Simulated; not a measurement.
# CuPH3Br at 3 levels of theory: results, times and hardware

CuPH3Br has 6 atoms, and is taken here with a charge of −1 and with spin multiplicity 2. A run at the PBE0-D4/def2-TZVPD level (175 basis functions) needed 23 s, on 4 threads of an Arm Neoverse V2, building on an earlier run. Every run below took under a minute.

Neighbour distances: Cu–Br 2.22 Å, Cu–P 2.17 Å, P–H 1.41 Å. Single points, run with an electronic-structure code. Settings: def2-TZVPD (175 functions); unrestricted; no search from other starts; started from an earlier run. Each one ran with 4 threads of an Arm Neoverse V2.

| Method | Energy (hartree) | Wall time |
| --- | --- | --- |
| PBE-D4 | −4557.13640 | 13 s |
| r²SCAN-D4 | −4557.86807 | 28 s |
| PBE0-D4 | −4557.24609 | 23 s |

No ratio to PBE-D4 is drawn for r²SCAN-D4 or PBE0-D4, because of a start from an earlier run. The highest filled level lies above zero in at least one run, where the extra charge is then held only by the finite basis.

The PBE0-D4 run was launched with `dft run in.yaml --threads 4 --pin off --events-out ev --progress --plain --max-ram 3916MiB`.

Times are wall-clock times, each measured once on a shared host, where other jobs can slow it. The times of the program are those of a development build of December 2026. The results hold for the settings shown, and need not be converged.
